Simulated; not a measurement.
# What PBE and r²SCAN cost for TaSi15C16

The system is a supercell of composition TaSi15C16. A run at the r²SCAN level (32 atoms, 4×4×2 k mesh) finished in 83 s, on 4 threads of an Arm Neoverse V1. Every run below took under five minutes.

Starting cell: 32 atoms, edges of 6.152, 6.152 and 10.096 Å, angles of 90°, 90° and 120°, 10.34 Å³ per atom. Relaxation of the atoms, computed with an electronic-structure code. Further output: populations and field gradients. Settings: plane waves to 420 eV with PAW; a 4×4×2 k mesh; spin-polarised. PBE took 3.7 min on 4 threads of an Arm Neoverse V1. Result: no gap.

Cell: 32 atoms, edges of 6.152, 6.152 and 10.096 Å, angles of 90°, 90° and 120°, 10.34 Å³ per atom. Its atoms' positions may differ from those above. Single point with forces, stress, populations and field gradients, computed with an electronic-structure code. Settings: plane waves to 500 eV with PAW; a 4×4×2 k mesh; spin-polarised. r²SCAN took 83 s on 4 threads of an Arm Neoverse V1. Result: no gap, pressure 5.7 GPa, largest force 0.392 eV/Å, net moment 0.64 μB.

The r²SCAN run was launched with `dft run input.yaml --threads 4 --pin off --max-ram 8192MiB --backend cpu --events-out ev --progress --plain --runs-dir out`.

Each time is the wall time of a single run on a host shared with other jobs, which makes it rough. The times of the program are those of a development build of December 2026. With spin, its times can include a search for a lower state. Some runs may not have reached the lowest state. Results belong to these settings; their convergence is not shown here.
